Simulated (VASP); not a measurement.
# How long does r²SCAN take for YbAl2?

The system is a crystal of composition YbAl2. A run at the r²SCAN level (6 atoms, 7×7×7 k mesh) took 43 min in VASP, with 1 MPI rank on an AMD EPYC (Zen 5).

Cell: 6 atoms, space group Fd-3m, edges of 5.638 Å, angles of 60°, 21.12 Å³ per atom. Single points, run with VASP 6.6.1. Settings: no spin polarisation.
- PBE (plane waves to 520 eV with PAW (Al, Yb); 10×10×10 mesh; also fields on a grid): 14 min with 1 MPI rank on an Intel Xeon 6975P-C (Granite Rapids); no gap, pressure −2.0 GPa
- r²SCAN (plane waves to 800 eV with PAW (Al, Yb); 7×7×7 mesh): 43 min with 1 MPI rank on an AMD EPYC (Zen 5); no gap, pressure −3.3 GPa

No ratio is drawn from the two times, since the runs differ in hardware and settings. The time of r²SCAN includes a first step with PBE, which took 16 min.

Each step of the r²SCAN run was launched with `mpirun -np 1 vasp_std > vasp.out`.

Times are wall-clock times, each measured once on a shared host, where other jobs can slow it. Results belong to these settings; their convergence is not shown here.
